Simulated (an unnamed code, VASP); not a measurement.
# Timings for Al: PBE, B3LYP and more

The system is a crystal of composition Al. A relaxation of cell and atoms at the B3LYP level (1 atom, 6×6×6 k mesh) took 29 s in the unnamed code, on one NVIDIA H100 GPU and 2 threads of an AMD EPYC 7R13 (Zen 3).

Starting cell: 1 atom, space group Im-3m, edges of 2.756 Å, angles of 109.5°, 16.12 Å³ per atom. Relaxations of cell and atoms, run with the unnamed code. Settings: no spin polarisation.

| Method | Basis | k mesh | Relaxed volume (Å³/atom) | Gap (eV) | Wall time | Hardware | Notes |
| --- | --- | --- | --- | --- | --- | --- | --- |
| LDA | PAW, 420 eV | 12×12×12 | 16.21 | none | 0.86 s | 2 threads, Arm Neoverse V2 |  |
| PBE | PAW, 420 eV | 12×12×12 | 16.93 | none | 1.1 s | 2 threads, Arm Neoverse V2 |  |
| r²SCAN | PAW, 500 eV | 18×18×18 | 16.21 | none | 7.0 s | 1 thread, Intel Xeon Platinum 8488C (Sapphire Rapids) | also fields on a grid |
| HF | PAW, 420 eV | 6×6×6 | 18.22 | none | 11 s | 2 threads, Arm Neoverse V1 |  |
| B3LYP | PAW, 420 eV | 6×6×6 | 17.50 | none | 29 s | 1 × NVIDIA H100 + 2 threads, AMD EPYC 7R13 (Zen 3) | also fields on a grid |
| HSE06 | PAW, 420 eV | 6×6×6 | 16.81 | none | 15 s | 1 × NVIDIA H100 + 2 threads, AMD EPYC 7R13 (Zen 3) |  |
| PBE0 | PAW, 420 eV | 6×6×6 | 16.74 | none | 26 s | 1 × NVIDIA H100 + 2 threads, AMD EPYC 7R13 (Zen 3) |  |

No ratio to PBE is drawn for the higher levels, since the runs differ in hardware and settings.

The cell is the same as at the start above. Single points, computed with VASP 6.6.1. Settings: a 6×6×6 k mesh; no spin polarisation.

| Method | Basis | Gap (eV) | Pressure (GPa) | Hardware | Notes |
| --- | --- | --- | --- | --- | --- |
| PBE | PAW (Al), 520 eV | none | 4.3 | 1 MPI rank, Intel Xeon 6975P-C (Granite Rapids) |  |
| r²SCAN | PAW (Al), 550 eV | none | 1.0 | 1 MPI rank, Intel Xeon Platinum 8259CL (Cascade Lake) |  |
| HF | PAW (Al), 520 eV | none | 18.0 | 1 MPI rank, AMD EPYC 7R13 (Zen 3) | also fields on a grid |
| PBE0 | PAW (Al), 520 eV | none | 3.2 | 1 MPI rank, AMD EPYC 7R13 (Zen 3) |  |

Each step of the PBE0 (VASP) run was launched with `mpirun -np 1 vasp_std > vasp.out`.

Times are wall-clock times, each measured once on a shared host, where other jobs can slow it. Other jobs may have used the GPU too. The unnamed code was a development build of December 2026, and later builds may differ in speed. The 6×6×6 mesh is coarse, and a denser one would cost more. The results hold for the settings shown, and need not be converged.
